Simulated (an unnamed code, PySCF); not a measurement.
# Timings for C3H12N2Si: r²SCAN, PBE0 and more

C3H12N2Si (SMILES CCN(C)[SiH2]N) has 18 atoms, and is taken here as neutral and with spin multiplicity 1.

Neighbour distances include: Si–N 1.72 to 1.73 Å, C–N 1.44 Å, C–C 1.53 Å, Si–H 1.46 to 1.47 Å. Single points, computed with the unnamed code. Hardware for each run: 4 threads of an Arm Neoverse V1.

| Method | Basis | Energy (hartree) | Wall time | Notes |
| --- | --- | --- | --- | --- |
| r²SCAN-D4 | def2-SVP (148 functions) | −520.14364 | 1.9 s | no search from other starts |
| HF | STO-3G (46 functions) | −512.32441 | 0.18 s |  |

No ratio is drawn from the two times, since the runs differ in settings.

Another geometry was used too. Neighbour distances include: Si–N 1.72 to 1.73 Å, C–N 1.44 Å, C–C 1.53 Å, Si–H 1.47 Å. NMR calculation, run with PySCF 2.14.0 (with in-house routines). Settings: pcSseg-1 (169 functions); density fitting; PBE0. Result: mean C shielding 154.5 ppm, mean H shielding 29.43 ppm, HOMO–LUMO gap 7.21 eV.

The r²SCAN-D4/def2-SVP run was launched with `dft run input.yaml --threads 4 --pin off --max-ram 7830MiB --events-out events.jsonl --progress --plain --runs-dir runs`.

Each time is the wall time of a single run on a host shared with other jobs, which makes it rough. The times of the unnamed code are those of a development build of December 2026. Unless noted, its times include a search for a lower state from other starts. The results hold for the settings shown, and need not be converged.
